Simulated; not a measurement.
# Re3As7: results and run times by method

The system is a crystal of composition Re3As7. A relaxation of cell and atoms at the r²SCAN level (20 atoms, 6×6×6 k mesh) needed 9.7 min, on 1 thread of an Arm Neoverse V1. Every run below took under ten minutes.

Starting cell: 20 atoms, space group Im-3m, edges of 7.621 Å, angles of 109.5°, 17.04 Å³ per atom. Relaxations of cell and atoms, run with an electronic-structure code. Settings: a 6×6×6 k mesh; no spin polarisation.

| Method | Basis | Relaxed volume (Å³/atom) | Gap (eV) | Wall time | Hardware |
| --- | --- | --- | --- | --- | --- |
| PBE | PAW, 420 eV | 17.34 | none | 5.0 min | 1 thread, Arm Neoverse V2 |
| r²SCAN | PAW, 500 eV | 17.00 | none | 9.7 min | 1 thread, Arm Neoverse V1 |

No ratio is drawn from the two times, since the runs differ in hardware and settings.

The r²SCAN run was launched with `dft run input.yaml --threads 1 --pin off --max-ram 2560MiB --backend cpu --events-out ev --progress --plain --runs-dir out`.

Times are wall-clock times, each measured once on a host shared with other jobs, which makes it rough. The times of the program are those of a development build of December 2026. Results belong to these settings; their convergence is not shown here.
